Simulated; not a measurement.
# Timings for CoPO4: PBE, r²SCAN and more

The system is a periodic cell of composition CoPO4. A run at the r²SCAN level (24 atoms, 4×6×8 k mesh) needed 6.4 min, on 8 threads of an Intel Xeon Platinum 8259CL (Cascade Lake).

Cell: 24 atoms, space group Pnma, edges of 9.969, 5.825 and 4.783 Å, angles of 90°, 11.57 Å³ per atom. Single points with forces, stress, bands on a path and populations, run with an electronic-structure code. Settings: a 4×6×8 k mesh; spin-polarised. Hardware for each run: 8 threads of an Intel Xeon Platinum 8259CL (Cascade Lake).

| Method | Basis | Gap (eV) | Pressure (GPa) | Largest force (eV/Å) | Net moment (μB) | Wall time | Notes |
| --- | --- | --- | --- | --- | --- | --- | --- |
| PBE+U | PAW, 420 eV | 0.53 | 0.0 | 0.001 | 16.00 | 10 min | U = 3.3 eV on Co |
| PBEsol+U | PAW, 420 eV | 0.55 | −4.9 | 0.191 | 16.00 | 5.4 min | U = 3.3 eV on Co |
| r²SCAN | PAW, 500 eV | 0.63 | −7.0 | – | 16.00 | 6.4 min |  |

No ratio to PBE+U is drawn for r²SCAN, since the runs differ in settings.

The r²SCAN run was launched with `dft run input.yaml --threads 8 --pin off --max-ram 20480MiB --backend cpu --events-out ev --progress --plain --runs-dir out`.

Times are wall-clock times, each measured once on a host shared with other jobs, which makes it rough. The times of the program are those of a development build of December 2026. With spin, its times can include a search for a lower state. Gaps are read on the k mesh, which can miss the band edges. Some runs may not have reached the lowest state. Results belong to these settings; their convergence is not shown here.
